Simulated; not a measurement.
What BLYP and CCSD(T) cost for C3H7NSi

C3H7NSi (SMILES C[SiH2]C1=NC1) has 12 atoms, and is taken here as neutral and with spin multiplicity 1. A run at the CCSD(T)/def2-TZVPP level (264 basis functions) took 2.4 min, on 4 threads of an Arm Neoverse V2. Every run below took under five minutes.

Neighbour distances include: Si–C 1.86 Å, C–N 1.26 to 1.50 Å, C–C 1.46 Å, Si–H 1.49 Å. Single points, computed with an electronic-structure code. Each run used 4 threads of an Arm Neoverse V2.

Method     Basis                       Energy (hartree)  Correlation energy (hartree)  HOMO–LUMO gap (eV)  Dipole (D)  Wall time  Notes
BLYP-D4    def2-TZVPP (264 functions)  −462.72713        –                             4.20                –           2.1 s
revPBE-D4  def2-TZVPP (264 functions)  −462.70660        –                             4.21                –           1.9 s
B97M-V     def2-TZVPP (264 functions)  −462.70916        –                             4.77                –           8.0 s
r²SCAN-D4  def2-TZVPP (264 functions)  −462.65776        –                             4.58                1.95        4.2 s      also forces
HSE06-D4   def2-TZVPP (264 functions)  −462.44418        –                             5.78                –           2.9 s
LC-ωPBE    def2-TZVPP (264 functions)  −462.58039        –                             11.75               –           2.4 s
PBE0-D4    def2-TZVPP (264 functions)  −462.46137        –                             6.57                –           2.7 s
B2PLYP     def2-TZVPP (264 functions)  −462.51277        –                             –                   –           5.5 s      9 frozen orbitals
MP2        def2-QZVPP (508 functions)  −461.96154        −0.87191                      –                   –           25 s       9 frozen orbitals
RPA@PBE    def2-TZVPP (264 functions)  −462.38426        −1.36499                      –                   –           5.5 s      9 frozen orbitals
CCSD(T)    def2-TZVPP (264 functions)  −461.97205        −0.89925                      –                   –           2.4 min    9 frozen orbitals

At the same numerical settings on the same kind of machine, B2PLYP/def2-TZVPP took about 2.7 times as long as BLYP-D4/def2-TZVPP, RPA@PBE/def2-TZVPP about 2.7 times and CCSD(T)/def2-TZVPP about 69 times. No ratio to BLYP-D4/def2-TZVPP is drawn for r²SCAN-D4/def2-TZVPP or MP2/def2-QZVPP, since the runs differ in settings.

The CCSD(T)/def2-TZVPP run was launched with:
    dft run in.yaml --threads 4 --pin off --events-out ev --progress --plain --max-ram 10444MiB

Each time is the wall time of a single run on a shared host, where other jobs can slow it. The times of the program are those of a development build of December 2026. Unless noted, its times include a search for a lower state from other starts. The results hold for the settings shown, and need not be converged.
